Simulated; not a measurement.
# Timings for C2H9InO4Si: PBE, CCSD(T) and more

C2H9InO4Si has 17 atoms, and is taken here as neutral and with spin multiplicity 1. A run at the CCSD(T)/def2-TZVPP level took 21 s, on one NVIDIA H100 GPU and 2 threads of an AMD EPYC 7R13 (Zen 3).

Neighbour distances include: In–Si 2.95 Å, In–O 2.12 to 2.44 Å, In–C 2.15 Å, Si–O 1.60 to 1.71 Å. Single points, run with an electronic-structure code. Settings: def2-TZVPP; core potential.

| Method | Energy (hartree) | Dipole (D) | Wall time | Hardware | Notes |
| --- | --- | --- | --- | --- | --- |
| LDA | −858.20486 | 1.42 | 1.6 s | 8 threads, Intel Xeon 6975P-C (Granite Rapids) | also forces |
| PBE-D4 | −862.01537 | 1.38 | 2.0 s | 8 threads, Intel Xeon 6975P-C (Granite Rapids) | also forces |
| B97M-V | −862.42474 | 1.37 | 6.2 s | 8 threads, Intel Xeon 6975P-C (Granite Rapids) | also forces |
| r²SCAN-D4 | −862.44636 | 1.42 | 3.2 s | 8 threads, Intel Xeon 6975P-C (Granite Rapids) | also forces |
| B3LYP-D4 | −862.70115 | 1.43 | 4.7 s | 8 threads, Intel Xeon 6975P-C (Granite Rapids) | also forces |
| PBE0-D4 | −862.05403 | 1.43 | 4.5 s | 8 threads, Intel Xeon 6975P-C (Granite Rapids) | also forces |
| ωB97M-V | −862.38872 | 1.40 | 8.6 s | 8 threads, Intel Xeon 6975P-C (Granite Rapids) | also forces |
| B2PLYP | −861.99119 | – | 6.0 s | 8 threads, Intel Xeon 6975P-C (Granite Rapids) |  |
| MP2 | −860.73305 | – | 4.7 s | 8 threads, Intel Xeon 6975P-C (Granite Rapids) |  |
| CCSD(T) | −860.82262 | – | 21 s | 1 × NVIDIA H100 + 2 threads, AMD EPYC 7R13 (Zen 3) |  |

With matching settings and hardware, r²SCAN-D4 took about 1.6 times as long as PBE-D4, and ωB97M-V about 4.3 times. No ratio to PBE-D4 is drawn for B2PLYP, MP2 or CCSD(T), since the runs differ in hardware or settings.

The MP2 run was launched with `dft run input.yaml --threads 8 --pin off --max-ram 24576MiB --backend cpu --events-out ev --progress --plain --runs-dir out`.

Times are wall-clock times, each measured once on a host shared with other jobs, which makes it rough. Other jobs may have used the GPU too. The times of the program are those of a development build of December 2026. Unless noted, its times include a search for a lower state from other starts. Results belong to these settings; their convergence is not shown here.
